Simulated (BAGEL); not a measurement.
C3H4BO: results and run times by method

C3H4BO (SMILES BOc1c[cH+]1) has 9 atoms, and is taken here with a charge of +1 and with spin multiplicity 1. A run at the B3LYP/6-31G* level (78 basis functions) finished in 11 s in BAGEL, on 1 thread of an Arm Neoverse N1. Every run below took under a minute.

Neighbour distances include: C–O 1.25 Å, B–O 1.40 Å, C–C 1.37 to 1.40 Å, C–H 1.07 Å. Single points, run with BAGEL 1.2.2. Settings: 6-31G* (78 functions); density fitting with qzvpp-jkfit. Each run used 1 thread of an Arm Neoverse N1.

Method  Energy (hartree)  HOMO–LUMO gap (eV)  Wall time
HF      −215.17004        15.53               1.6 s
B3LYP   −216.44254        6.83                11 s
PBE0    −216.17969        7.29                11 s

No ratio to HF is drawn for B3LYP or PBE0, because of a very short run.

The B3LYP run was launched with:
    BAGEL_NUM_THREADS=1 BAGEL job.json > job.out

Each time is the wall time of a single run on a shared host, where other jobs can slow it. Results belong to these settings; their convergence is not shown here.
